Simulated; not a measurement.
# Timings for C3H5Cl3: r²SCAN50 and HSE06

C3H5Cl3 has 11 atoms, and is taken here with a charge of −1 and with spin multiplicity 2. A run at the HSE06/aug-cc-pVDZ level (195 basis functions) took 3.0 min, on 1 thread of an Arm Neoverse V2.

Neighbour distances: C–Cl 1.77 to 1.79 Å, C–C 1.51 to 1.52 Å, C–H 1.09 Å. Single point with forces, computed with an electronic-structure code. Settings: cc-pVDZ (121 functions); unrestricted. r²SCAN50-D4 took 20 s on 2 threads of an AMD EPYC 7R13 (Zen 3). Result: energy −1497.68563 hartree.

Neighbour distances: C–Cl 1.77 to 1.79 Å, C–C 1.51 to 1.52 Å, C–H 1.09 Å. Single point, run with an electronic-structure code. Settings: aug-cc-pVDZ (195 functions); unrestricted. HSE06 took 3.0 min on 1 thread of an Arm Neoverse V2. Result: energy −1497.32982 hartree.

The HSE06/aug-cc-pVDZ run was launched with `dft run input.yaml --threads 1 --pin off --max-ram 3480MiB --events-out events.jsonl --progress --plain --runs-dir runs`.

Each time is the wall time of a single run on a host shared with other jobs, which makes it rough. The program was a development build of December 2026, and later builds may differ in speed. Unless noted, its times include a search for a lower state from other starts. The results hold for the settings shown, and need not be converged.
